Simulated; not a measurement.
# C5H10AlB: results and run times by method

C5H10AlB (SMILES BC=CC=[CH][AlH][CH3]) has 17 atoms, and is taken here as neutral and with spin multiplicity 1. A run at the CCSD(T)/def2-SVP level (152 basis functions) needed 33 s, on 4 threads of an Arm Neoverse V1. Every run below took under a minute.

Neighbour distances include: Al–C 1.95 to 1.96 Å, C–C 1.36 to 1.45 Å, B–C 1.54 Å, Al–H 1.59 Å. Single points, computed with an electronic-structure code. Each one ran with 4 threads of an Arm Neoverse V1.
- MP2 (def2-TZVPP, 368 functions; 11 frozen orbitals): 11 s; energy −462.79917 hartree, correlation energy −0.99268 hartree
- CCSD(T) (def2-SVP, 152 functions; 11 frozen orbitals): 33 s; energy −462.40848 hartree, correlation energy −0.92603 hartree

No cost ratio is given, since the runs differ in settings.

Another geometry was used too. Neighbour distances include: Al–C 1.98 to 1.99 Å, C–C 1.35 to 1.44 Å, B–C 1.53 Å, Al–H 1.55 Å. Single point, computed with an electronic-structure code. Settings: def2-SVP (152 functions); no search from other starts. r²SCAN-D4 took 2.5 s on 4 threads of an Arm Neoverse V1. Result: energy −463.35818 hartree.

The CCSD(T)/def2-SVP run was launched with `dft run input.yaml --threads 4 --pin off --max-ram 7830MiB --events-out events.jsonl --progress --plain --runs-dir runs`.

Times are wall-clock times, each measured once on a shared host, where other jobs can slow it. The times of the program are those of a development build of December 2026. Unless noted, its times include a search for a lower state from other starts. Results belong to these settings; their convergence is not shown here.
